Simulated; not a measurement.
# Timings for NbB7: PBE, CCSD(T) and more

NbB7 has 8 atoms, and is taken here as neutral and with spin multiplicity 1. A run at the CCSD(T)/def2-SVP level (129 basis functions) needed 6.0 s, on one NVIDIA H100 GPU and 2 threads of an AMD EPYC 7R13 (Zen 3), building on an earlier run. Every run below took under a minute.

Neighbour distances: Nb–B 1.98 to 2.26 Å, B–B 1.56 to 2.08 Å. Single points, run with an electronic-structure code. Settings: no search from other starts; core potential; started from an earlier run.
- PBE-D4 (def2-TZVP, 257 functions; also forces): 6.0 s on 2 threads of an AMD EPYC 7R13 (Zen 3); energy −230.49593 hartree, HOMO–LUMO gap 1.01 eV, dipole 6.04 D
- r²SCAN-D4 (def2-TZVP, 257 functions): 8.5 s on 2 threads of an AMD EPYC 7R13 (Zen 3); energy −230.63848 hartree, HOMO–LUMO gap 1.24 eV
- BHLYP-D4 (def2-TZVP, 257 functions): 10 s on 2 threads of an AMD EPYC 7R13 (Zen 3); energy −230.46881 hartree, HOMO–LUMO gap 4.05 eV
- PBE0-D4 (def2-TZVP, 257 functions): 7.0 s on 2 threads of an AMD EPYC 7R13 (Zen 3); energy −230.46577 hartree, HOMO–LUMO gap 2.60 eV
- B2PLYP (def2-TZVP, 257 functions; 7 frozen orbitals): 13 s on 2 threads of an AMD EPYC 7R13 (Zen 3); energy −230.42940 hartree
- CCSD(T) (def2-SVP, 129 functions; 7 frozen orbitals): 6.0 s on one NVIDIA H100 GPU and 2 threads of an AMD EPYC 7R13 (Zen 3); energy −229.63160 hartree, correlation energy −1.00953 hartree

No ratio to PBE-D4/def2-TZVP is drawn for the higher levels, since the runs differ in hardware or settings. The T1 diagnostic reaches 0.047, so coupled cluster is less dependable here than usual.

The CCSD(T)/def2-SVP run was launched with `dft run in.yaml --threads 2 --pin off --events-out ev --progress --plain --max-ram 31744MiB --backend cuda --devices 0, --max-vram 18GiB`.

Times are wall-clock times, each measured once on a host shared with other jobs, which makes it rough. Other jobs may have used the GPU too. The program was a development build of December 2026, and later builds may differ in speed. Results belong to these settings; their convergence is not shown here.
